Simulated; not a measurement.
# The cost of calculations on C6H6FNSi

C6H6FNSi (SMILES N#CC1=C([SiH3])CC=C1F) has 15 atoms, and is taken here as neutral and with spin multiplicity 1. A run at the CCSD(T)/def2-SVP level (160 basis functions) finished in 63 s, on 4 threads of an Arm Neoverse V1.

Neighbour distances include: Si–C 1.88 Å, C–F 1.32 Å, C–N 1.17 Å, C–C 1.35 to 1.51 Å. Single points, run with an electronic-structure code. Hardware for each run: 4 threads of an Arm Neoverse V1.

| Method | Basis | Energy (hartree) | Correlation energy (hartree) | Wall time | Notes |
| --- | --- | --- | --- | --- | --- |
| MP2 | def2-TZVPP (374 functions) | −675.11701 | −1.49320 | 20 s | 13 frozen orbitals |
| CCSD(T) | def2-SVP (160 functions) | −674.39406 | −1.31486 | 63 s | 13 frozen orbitals |

No cost ratio is given, since the runs differ in settings.

Another geometry was used too. Neighbour distances include: Si–C 1.88 Å, C–F 1.34 Å, C–N 1.15 Å, C–C 1.34 to 1.50 Å. Single point, computed with an electronic-structure code. Settings: def2-SVP (160 functions); no search from other starts. r²SCAN-D4 took 2.6 s on 4 threads of an Arm Neoverse V1. Result: energy −675.65970 hartree.

The CCSD(T)/def2-SVP run was launched with `dft run input.yaml --threads 4 --pin off --max-ram 7830MiB --events-out events.jsonl --progress --plain --runs-dir runs`.

Times are wall-clock times, each measured once on a shared host, where other jobs can slow it. The times of the program are those of a development build of December 2026. Unless noted, its times include a search for a lower state from other starts. The results hold for the settings shown, and need not be converged.
